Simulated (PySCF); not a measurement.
# What PBE and PBE0 cost for C6H9Cl2N

C6H9Cl2N (SMILES CC(C)(C#N)CC(Cl)Cl) has 18 atoms, and is taken here as neutral and with spin multiplicity 1. An NMR calculation at the PBE0/pcSseg-1 level (212 basis functions) needed 64 s in PySCF, on 1 thread of an Arm Neoverse N1.

Neighbour distances: C–Cl 1.78 Å, C–N 1.16 Å, C–C 1.47 to 1.55 Å, C–H 1.10 Å. NMR calculations, computed with PySCF 2.14.0 (with in-house routines). Settings: pcSseg-1 (212 functions); density fitting. Hardware for each run: 1 thread of an Arm Neoverse N1.

| Method | Mean C shielding (ppm) | Mean H shielding (ppm) | HOMO–LUMO gap (eV) | Wall time | Notes |
| --- | --- | --- | --- | --- | --- |
| PBE | 118.6 | 29.12 | 6.11 | 85 s |  |
| PBE0 | 123.9 | 29.09 | 8.65 | 64 s | continuum solvent, tetrahydrofuran |

No cost ratio is given, since the runs differ in settings.

Each time is the wall time of a single run on a host shared with other jobs, which makes it rough. The results hold for the settings shown, and need not be converged.
